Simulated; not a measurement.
# What HF and r²SCAN cost for CH6N2Na

CH6N2Na has 10 atoms, and is taken here with a charge of +1 and with spin multiplicity 1. A run at the r²SCAN-D4/def2-SVP level (87 basis functions) finished in 1.6 s, on 2 threads of an Intel Xeon Platinum 8488C (Sapphire Rapids). Every run below took under ten seconds.

Neighbour distances include: Na–N 2.30 to 2.33 Å, Na–C 2.89 Å, N–N 1.44 Å, C–N 1.45 Å. Single points, run with an electronic-structure code. Each run used 2 threads of an Intel Xeon Platinum 8488C (Sapphire Rapids).
- r²SCAN-D4 (def2-SVP, 87 functions; no search from other starts): 1.6 s; energy −313.02096 hartree
- HF (STO-3G, 30 functions): 0.12 s; energy −308.17901 hartree

No cost ratio is given, since the runs differ in settings.

The r²SCAN-D4/def2-SVP run was launched with `dft run input.yaml --threads 2 --pin off --max-ram 4350MiB --events-out events.jsonl --progress --plain --runs-dir runs`.

Times are wall-clock times, each measured once on a shared host, where other jobs can slow it. The times of the program are those of a development build of December 2026. Unless noted, its times include a search for a lower state from other starts. Results belong to these settings; their convergence is not shown here.
